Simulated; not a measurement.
# How long does HSE06 take for Mg3Cd13O16?

The system is a periodic cell of composition Mg3Cd13O16. A run at the HSE06+SOC level (128 atoms, 1×1×1 k mesh) finished in 14 min, on one NVIDIA GB200 GPU and 8 threads of an Arm Neoverse V2.

Cell: 128 atoms, space group P1, edges of 13.053 Å, angles of 60°, 12.29 Å³ per atom. Single point with forces, populations and analysis of states, computed with an electronic-structure code. Settings: plane waves to 420 eV with fully relativistic PAW; a 1×1×1 k mesh; noncollinear spin. HSE06+SOC took 14 min on one NVIDIA GB200 GPU and 8 threads of an Arm Neoverse V2. Result: gap 1.38 eV, largest force 0.130 eV/Å.

Starting cell: 128 atoms, space group P1, edges of 13.011 Å, angles of 60°, 12.17 Å³ per atom. Relaxation of the atoms and part of the cell, run with an electronic-structure code. Further output: populations. Settings: plane waves to 420 eV with PAW; a 1×1×1 shifted k mesh; no spin polarisation. PBEsol took 8.5 s on one NVIDIA GB200 GPU and 8 threads of an Arm Neoverse V2. Result: relaxed volume 12.29 Å³/atom, gap 1.30 eV.

The HSE06+SOC run was launched with `dft run in.yaml --threads 8 --pin off --max-ram 118750MiB --runs-dir r --events-out ev --progress --plain --backend cuda --devices 0, --max-vram 170GiB`.

Times are wall-clock times, each measured once on a host shared with other jobs, which makes it rough. Other jobs may have used the GPU too. The times of the program are those of a development build of December 2026. With spin, its times can include a search for a lower state. Gaps are read on the k mesh, which can miss the band edges. Results belong to these settings; their convergence is not shown here.
